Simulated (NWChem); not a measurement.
How long does MP2 take for GaH2ClF?

GaH2ClF (SMILES [F][GaH2-][Cl]) has 5 atoms, and is taken here with a charge of −1 and with spin multiplicity 1. A run at the MP2/def2-SVP level (74 basis functions) took 19 s in NWChem, on 1 thread of an AMD EPYC 9R45 (Zen 5).

Neighbour distances: Ga–Cl 2.14 Å, Ga–F 1.80 Å, Ga–H 1.57 Å. Single points with forces, computed with NWChem 7.3.0.

Method  Basis                      Energy (hartree)  Correlation energy (hartree)  HOMO–LUMO gap (eV)  Wall time  Hardware                                       Notes
SVWN5   def2-TZVP (128 functions)  −2481.17094       –                             6.15                51 s       1 thread, Intel Xeon 6975P-C (Granite Rapids)
HF      def2-SVP (74 functions)    −2483.01587       –                             14.71               11 s       1 thread, Intel Xeon 6975P-C (Granite Rapids)
B3LYP   6-31G* (73 functions)      −2486.01637       –                             7.49                19 s       1 thread, AMD EPYC 9R45 (Zen 5)                Cartesian functions
PBE0    def2-SVP (74 functions)    −2485.27610       –                             –                   15 s       1 thread, Intel Xeon 6975P-C (Granite Rapids)
MP2     def2-SVP (74 functions)    −2483.56569       −0.54982                      –                   19 s       1 thread, AMD EPYC 9R45 (Zen 5)                15 frozen orbitals

No ratio to SVWN5/def2-TZVP is drawn for B3LYP/6-31G*, PBE0/def2-SVP or MP2/def2-SVP, since the runs differ in hardware or settings.

The MP2/def2-SVP run was launched with:
    nwchem job.nw > job.out

Each time is the wall time of a single run on a host shared with other jobs, which makes it rough. Results belong to these settings; their convergence is not shown here.
